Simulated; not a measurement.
# CH4NSi at 6 levels of theory: results, times and hardware

CH4NSi (SMILES [CH]=N[SiH3]) has 7 atoms, and is taken here as neutral and with spin multiplicity 2. A run at the CCSD(T)/def2-TZVPP level (160 basis functions) needed 73 s, on 2 threads of an Arm Neoverse V1. Every run below took under five minutes.

Neighbour distances: Si–N 1.74 Å, C–N 1.21 Å, Si–H 1.48 to 1.49 Å, C–H 1.11 Å. Single points, run with an electronic-structure code. Settings: def2-TZVPP (160 functions); unrestricted. Hardware for each run: 2 threads of an Arm Neoverse V1.

| Method | Energy (hartree) | Correlation energy (hartree) | Wall time | Notes |
| --- | --- | --- | --- | --- |
| PBE-D4 | −384.45655 | – | 2.3 s |  |
| r²SCAN-D4 | −384.64413 | – | 6.5 s |  |
| B3LYP-D4 | −384.76122 | – | 3.3 s |  |
| PBE0-D4 | −384.48896 | – | 3.4 s |  |
| ωB97M-V | −384.65921 | – | 12 s |  |
| CCSD(T) | −384.08205 | −0.51215 | 73 s | 7 frozen orbitals |

No ratio to PBE-D4 is drawn for the higher levels, because of different settings or searches for a lower state.

The CCSD(T) run was launched with `dft run in.yaml --threads 2 --pin off --events-out ev --progress --plain --max-ram 4352MiB`.

Times are wall-clock times, each measured once on a shared host, where other jobs can slow it. The program was a development build of December 2026, and later builds may differ in speed. Unless noted, its times include a search for a lower state from other starts. The results hold for the settings shown, and need not be converged.
